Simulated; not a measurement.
# CH6O4Si at 3 levels of theory: results, times and hardware

CH6O4Si (SMILES OCO[SiH](O)O) has 12 atoms, and is taken here as neutral and with spin multiplicity 1. A run at the CCSD(T)/def2-SVP level (118 basis functions) finished in 16 s, on 2 threads of an Arm Neoverse V2.

Neighbour distances include: Si–O 1.64 to 1.68 Å, C–O 1.39 to 1.40 Å, Si–H 1.48 Å, O–H 0.96 to 0.97 Å. Single points, computed with an electronic-structure code. Each one ran with 2 threads of an Arm Neoverse V2.
- MP2 (def2-TZVPP, 281 functions; 10 frozen orbitals): 6.6 s; energy −631.31402 hartree, correlation energy −1.24784 hartree
- CCSD(T) (def2-SVP, 118 functions; 10 frozen orbitals): 16 s; energy −630.56123 hartree, correlation energy −1.03696 hartree

No ratio is drawn from the two times, since the runs differ in settings.

Another geometry was used too. Neighbour distances include: Si–O 1.62 Å, C–O 1.38 to 1.39 Å, Si–H 1.46 Å, O–H 0.95 to 0.97 Å. Single point, run with an electronic-structure code. Settings: def2-SVP (118 functions); no search from other starts. r²SCAN-D4 took 1.7 s on 2 threads of an Arm Neoverse V2. Result: energy −631.67149 hartree, HOMO–LUMO gap 7.87 eV.

The CCSD(T)/def2-SVP run was launched with `dft run input.yaml --threads 2 --pin off --max-ram 5220MiB --events-out events.jsonl --progress --plain --runs-dir runs`.

Each time is the wall time of a single run on a shared host, where other jobs can slow it. The times of the program are those of a development build of December 2026. Unless noted, its times include a search for a lower state from other starts. Results belong to these settings; their convergence is not shown here.
